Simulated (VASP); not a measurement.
# Timings for Zn2Pb3: PBE and r²SCAN

The system is a crystal of composition Zn2Pb3. A run at the r²SCAN level (5 atoms, 8×8×4 k mesh) finished in 10 min in VASP, with 1 MPI rank on an AMD EPYC (Zen 5).

Cell: 5 atoms, space group P-4m2, edges of 4.112, 4.112 and 8.109 Å, angles of 90°, 27.43 Å³ per atom. Single points with forces and stress, computed with VASP 6.6.1. Settings: an 8×8×4 k mesh; no spin polarisation.

| Method | Basis | Gap (eV) | Pressure (GPa) | Largest force (eV/Å) | Wall time | Hardware | Notes |
| --- | --- | --- | --- | --- | --- | --- | --- |
| PBE | PAW (Pb_d, Zn), 500 eV | none | 0.0 | 0.000 | 2.2 min | 1 MPI rank, Intel Xeon |  |
| r²SCAN | PAW (Pb_d, Zn), 550 eV | none | −1.8 | 0.031 | 10 min | 1 MPI rank, AMD EPYC (Zen 5) | also fields on a grid |

No cost ratio is given, since the runs differ in hardware and settings. The time of r²SCAN includes a first step with PBE, which took 2.0 min.

Each step of the r²SCAN run was launched with `mpirun -np 1 vasp_std > vasp.out`.

Each time is the wall time of a single run on a shared host, where other jobs can slow it. Results belong to these settings; their convergence is not shown here.
